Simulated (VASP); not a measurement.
# How long does r²SCAN take for HoIn3?

The system is a crystal of composition HoIn3. A run at the r²SCAN level (4 atoms, 6×6×6 k mesh) finished in 20 min in VASP, with 1 MPI rank on an AMD EPYC (Zen 5).

Cell: 4 atoms, space group Pm-3m, edges of 4.573 Å, angles of 90°, 23.91 Å³ per atom. Single points with populations and fields on a grid, run with VASP 6.6.1. Settings: a 6×6×6 k mesh; spin-polarised. Each one ran with 1 MPI rank on an AMD EPYC (Zen 5).

| Method | Basis | Gap (eV) | Pressure (GPa) | Net moment (μB) | Wall time |
| --- | --- | --- | --- | --- | --- |
| LDA | PAW (Ho, In_d), 600 eV | none | −2.5 | 3.50 | 6.3 min |
| PBEsol | PAW (Ho, In_d), 600 eV | none | −0.1 | 3.61 | 4.7 min |
| r²SCAN | PAW (Ho, In_d), 800 eV | none | 1.5 | 3.91 | 20 min |

No ratio to LDA is drawn for r²SCAN, since the runs differ in settings. The time of r²SCAN includes a first step with PBE, which took 5.5 min.

Each step of the r²SCAN run was launched with `mpirun -np 1 vasp_std > vasp.out`.

Each time is the wall time of a single run on a host shared with other jobs, which makes it rough. Some runs may not have reached the lowest state. Results belong to these settings; their convergence is not shown here.
